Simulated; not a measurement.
# How long does HSE06 take for Mg5Zn43O48?

The system is a periodic cell of composition Mg5Zn43O48. A run at the HSE06 level (96 atoms, 1×1×1 k mesh) needed 30 s, on one NVIDIA GB300 GPU and 32 threads of an Arm Neoverse V2. Every run below took under a minute.

Cell: 96 atoms, space group P1, edges of 9.703, 11.206 and 10.407 Å, angles of 90°, 11.79 Å³ per atom. Single points with forces, populations and analysis of states, run with an electronic-structure code. Settings: a 1×1×1 k mesh; no spin polarisation. Hardware for each run: one NVIDIA GB300 GPU and 32 threads of an Arm Neoverse V2.

| Method | Basis | Gap (eV) | Largest force (eV/Å) | Wall time |
| --- | --- | --- | --- | --- |
| PBE | PAW, 420 eV | 1.03 | 0.210 | 3.2 s |
| r²SCAN | PAW, 500 eV | 1.47 | 0.119 | 4.5 s |
| HSE06 | PAW, 420 eV | 2.79 | 0.179 | 30 s |

No ratio to PBE is drawn for r²SCAN or HSE06, because of different settings or a GPU on a shared host. From PBE to HSE06 the gap goes from 1.03 to 2.79 eV.

The HSE06 run was launched with `dft run in.yaml --threads 32 --pin off --max-ram 171000MiB --runs-dir r --events-out ev --progress --plain --backend cuda --devices 0,`.

Each time is the wall time of a single run on a shared host, where other jobs can slow it. Other jobs may have used the GPU too. The program was a development build of December 2026, and later builds may differ in speed. Gaps are read on the k mesh, which can miss the band edges. Results belong to these settings; their convergence is not shown here.
